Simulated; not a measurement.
# Timings for C6H6F2Si: PBE0, CCSD(T) and more

C6H6F2Si has 15 atoms, and is taken here as neutral and with spin multiplicity 1. A run at the CCSD(T)/def2-SVP level (160 basis functions) took 80 s, on 4 threads of an Arm Neoverse V1. Every run below took under five minutes.

Neighbour distances include: Si–F 1.63 Å, Si–C 1.83 to 2.28 Å, C–F 1.38 Å, C–C 1.22 to 1.53 Å. Single points, run with an electronic-structure code. Each one ran with 4 threads of an Arm Neoverse V1.
- PBE0 (def2-SVPD, 238 functions; also forces): 9.9 s; energy −720.41610 hartree, HOMO–LUMO gap 6.95 eV, dipole 1.80 D
- MP2 (def2-TZVPP, 374 functions; 13 frozen orbitals): 18 s; energy −720.23098 hartree, correlation energy −1.54893 hartree
- CCSD(T) (def2-SVP, 160 functions; 13 frozen orbitals): 80 s; energy −719.39078 hartree, correlation energy −1.32908 hartree

No ratio to PBE0/def2-SVPD is drawn for MP2/def2-TZVPP or CCSD(T)/def2-SVP, since the runs differ in settings.

The CCSD(T)/def2-SVP run was launched with `dft run input.yaml --threads 4 --pin off --max-ram 7830MiB --events-out events.jsonl --progress --plain --runs-dir runs`.

Times are wall-clock times, each measured once on a host shared with other jobs, which makes it rough. The times of the program are those of a development build of December 2026. Unless noted, its times include a search for a lower state from other starts. The results hold for the settings shown, and need not be converged.
